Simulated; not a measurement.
# AlH3O3: results and run times by method

The system is a periodic cell of composition AlH3O3. A run at the r²SCAN level (14 atoms, 5×5×5 k mesh) needed 77 s, on 1 thread of an Arm Neoverse V2. Every run below took under five minutes.

Cell: 14 atoms, space group P1, edges of 4.997, 5.039 and 5.051 Å, angles of 117.9°, 92.2° and 91.3°, 8.02 Å³ per atom. Single points with forces, stress, populations, fields on a grid and field gradients, computed with an electronic-structure code. Settings: a 5×5×5 k mesh; no spin polarisation. Each one ran with 1 thread of an Arm Neoverse V2.

| Method | Basis | Gap (eV) | Pressure (GPa) | Largest force (eV/Å) | Wall time |
| --- | --- | --- | --- | --- | --- |
| PBE | PAW, 420 eV | 4.62 | 0.3 | 0.216 | 33 s |
| r²SCAN | PAW, 500 eV | 5.29 | −4.8 | 0.633 | 77 s |

No ratio is drawn from the two times, since the runs differ in settings.

The r²SCAN run was launched with `dft run input.yaml --threads 1 --pin off --max-ram 2560MiB --backend cpu --events-out ev --progress --plain --runs-dir out`.

Each time is the wall time of a single run on a host shared with other jobs, which makes it rough. The times of the program are those of a development build of December 2026. Gaps are read on the k mesh, which can miss the band edges. The results hold for the settings shown, and need not be converged.
